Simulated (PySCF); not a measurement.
# How long does PBE0 take for C9H9BO2?

C9H9BO2 (SMILES [BH2-]1OC=CC(c2ccccc2)=[O+]1) has 21 atoms, and is taken here as neutral and with spin multiplicity 1. An NMR calculation at the PBE0/pcSseg-1 level (249 basis functions) finished in 46 s in PySCF, on 1 thread of an Arm Neoverse V2. Every run below took under five minutes.

Neighbour distances include: C–O 1.27 to 1.28 Å, B–O 1.53 Å, C–C 1.39 to 1.47 Å, C–H 1.09 to 1.10 Å. NMR calculations, run with PySCF 2.14.0 (with in-house routines). Settings: density fitting. Each one ran with 1 thread of an Arm Neoverse V2.
- PBE0 (pcSseg-1, 249 functions; continuum solvent, chloroform): 46 s; mean C shielding 40.6 ppm, mean H shielding 24.28 ppm, HOMO–LUMO gap 4.53 eV
- mPW1PW91 (pcSseg-2, 558 functions): 3.5 min; mean C shielding 35.9 ppm, mean H shielding 24.34 ppm, HOMO–LUMO gap 4.34 eV

No cost ratio is given, since the runs differ in settings.

Each time is the wall time of a single run on a host shared with other jobs, which makes it rough. The results hold for the settings shown, and need not be converged.
